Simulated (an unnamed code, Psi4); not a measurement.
# What PBE and CCSD(T) cost for C2H3Si

C2H3Si has 6 atoms, and is taken here as neutral and with spin multiplicity 2. A run at the CCSD(T)/def2-TZVPP level (146 basis functions) took 43 s in the unnamed code, on 2 threads of an Arm Neoverse V2.

Neighbour distances: Si–C 1.83 Å, C–C 1.21 Å, Si–H 1.48 Å. Single points, computed with the unnamed code. Settings: def2-TZVPP (146 functions); unrestricted. Each run used 2 threads of an Arm Neoverse V2.

| Method | Energy (hartree) | Correlation energy (hartree) | Wall time | Notes |
| --- | --- | --- | --- | --- |
| PBE-D4 | −367.10067 | – | 3.2 s |  |
| r²SCAN-D4 | −367.28428 | – | 5.5 s |  |
| B3LYP-D4 | −367.38897 | – | 4.1 s |  |
| PBE0-D4 | −367.13473 | – | 3.6 s |  |
| ωB97M-V | −367.29681 | – | 20 s |  |
| CCSD(T) | −366.73983 | −0.43229 | 43 s | 7 frozen orbitals |

No ratio to PBE-D4 is drawn for the higher levels, because of different settings or searches for a lower state. ⟨S²⟩ of the unrestricted determinant reaches 1.16, against 0.75 for a pure spin state. The T1 diagnostic reaches 0.053, so coupled cluster is less dependable here than usual.

Neighbour distances: Si–C 1.83 Å, C–C 1.21 Å, Si–H 1.48 Å. Single points, computed with Psi4 1.11. Settings: def2-TZVP (117 functions); unrestricted.

| Method | Energy (hartree) | Correlation energy (hartree) | Dipole (D) | Notes |
| --- | --- | --- | --- | --- |
| r²SCAN | −367.28262 | – | 0.64 | also forces |
| HF | −366.30705 | – | 0.40 |  |
| BHLYP | −367.31098 | – | 0.63 | also forces |
| MP2 | −366.65584 | −0.34879 | – | 7 frozen orbitals |

No ratio to r²SCAN is drawn for BHLYP or MP2, since the runs differ in hardware and settings. ⟨S²⟩ of the unrestricted determinant reaches 1.16, against 0.75 for a pure spin state.

The CCSD(T)/def2-TZVPP run was launched with `dft run in.yaml --threads 2 --pin off --events-out ev --progress --plain --max-ram 4352MiB`.

Times are wall-clock times, each measured once on a shared host, where other jobs can slow it. The unnamed code was a development build of December 2026, and later builds may differ in speed. Unless noted, its times include a search for a lower state from other starts. The results hold for the settings shown, and need not be converged.
